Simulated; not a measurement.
# What PBE and B3LYP cost for C24H14

C24H14 has 38 atoms, and is taken here with a charge of +3 and with spin multiplicity 2. A run at the B3LYP/def2-TZVP level (828 basis functions) needed 5.8 min, on 8 threads of an Arm Neoverse V1.

Neighbour distances: C–C 1.39 to 1.46 Å, C–H 1.09 to 1.10 Å. Single points, run with an electronic-structure code. Settings: def2-TZVP (828 functions); unrestricted. Each run used 8 threads of an Arm Neoverse V1.

| Method | Energy (hartree) | Wall time |
| --- | --- | --- |
| PBE | −921.03111 | 2.0 min |
| B3LYP | −922.20039 | 5.8 min |
| PBE0 | −921.09363 | 15 min |

No ratio to PBE is drawn for B3LYP or PBE0, because of searches for a lower state.

The B3LYP run was launched with `dft run input.yaml --threads 8 --pin off --max-ram 20480MiB --backend cpu --events-out ev --progress --plain --runs-dir out`.

Times are wall-clock times, each measured once on a shared host, where other jobs can slow it. The times of the program are those of a development build of December 2026. Unless noted, its times include a search for a lower state from other starts. The results hold for the settings shown, and need not be converged.
